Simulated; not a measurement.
# The cost of calculations on Si2SbH2Cl

Si2SbH2Cl (SMILES [SiH2]=[Sb]#[Si]Cl) has 6 atoms, and is taken here as neutral and with spin multiplicity 1. A run at the r²SCAN-D4/def2-SVP level (90 basis functions) needed 5.7 s, on 1 thread of an AMD EPYC (Zen 3). Every run below took under ten seconds.

Neighbour distances: Si–Sb 2.39 to 2.56 Å, Si–Cl 2.09 Å, Si–H 1.46 Å. Single points, run with an electronic-structure code. Each run used 1 thread of an AMD EPYC (Zen 3).
- r²SCAN-D4 (def2-SVP, 90 functions; no search from other starts; core potential): 5.7 s; energy −1280.32016 hartree, HOMO–LUMO gap 1.46 eV
- HF (STO-3G, 56 functions): 2.2 s; energy −7278.30503 hartree

No cost ratio is given, since the runs differ in settings.

The r²SCAN-D4/def2-SVP run was launched with `dft run input.yaml --threads 1 --pin off --max-ram 2610MiB --events-out events.jsonl --progress --plain --runs-dir runs`.

Times are wall-clock times, each measured once on a shared host, where other jobs can slow it. The times of the program are those of a development build of December 2026. Unless noted, its times include a search for a lower state from other starts. The results hold for the settings shown, and need not be converged.
